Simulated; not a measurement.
# The cost of calculations on NaAlH2Se

NaAlH2Se has 5 atoms, and is taken here as neutral and with spin multiplicity 1. A run at the CCSD(T)/def2-TZVPP level (150 basis functions) took 48 s, on 2 threads of an Arm Neoverse V1.

Neighbour distances: Al–Se 2.59 Å, Na–Al 3.07 Å, Se–H 1.49 Å. Single points, run with an electronic-structure code. Settings: def2-TZVPP (150 functions). Each one ran with 2 threads of an Arm Neoverse V1.

| Method | Energy (hartree) | Correlation energy (hartree) | HOMO–LUMO gap (eV) | Wall time | Notes |
| --- | --- | --- | --- | --- | --- |
| PBE-D4 | −2806.82773 | – | – | 2.4 s |  |
| r²SCAN-D4 | −2807.35623 | – | – | 5.5 s |  |
| B3LYP-D4 | −2807.51384 | – | – | 4.0 s |  |
| PBE0-D4 | −2806.93429 | – | 2.22 | 3.2 s |  |
| ωB97M-V | −2807.25234 | – | – | 13 s |  |
| CCSD(T) | −2805.30155 | −0.58451 | – | 48 s | 15 frozen orbitals |

With matching settings and hardware, r²SCAN-D4 took about 2.3 times as long as PBE-D4, ωB97M-V about 5.5 times and CCSD(T) about 20 times.

The CCSD(T) run was launched with `dft run in.yaml --threads 2 --pin off --events-out ev --progress --plain --max-ram 4352MiB`.

Times are wall-clock times, each measured once on a shared host, where other jobs can slow it. The times of the program are those of a development build of December 2026. Unless noted, its times include a search for a lower state from other starts. The results hold for the settings shown, and need not be converged.
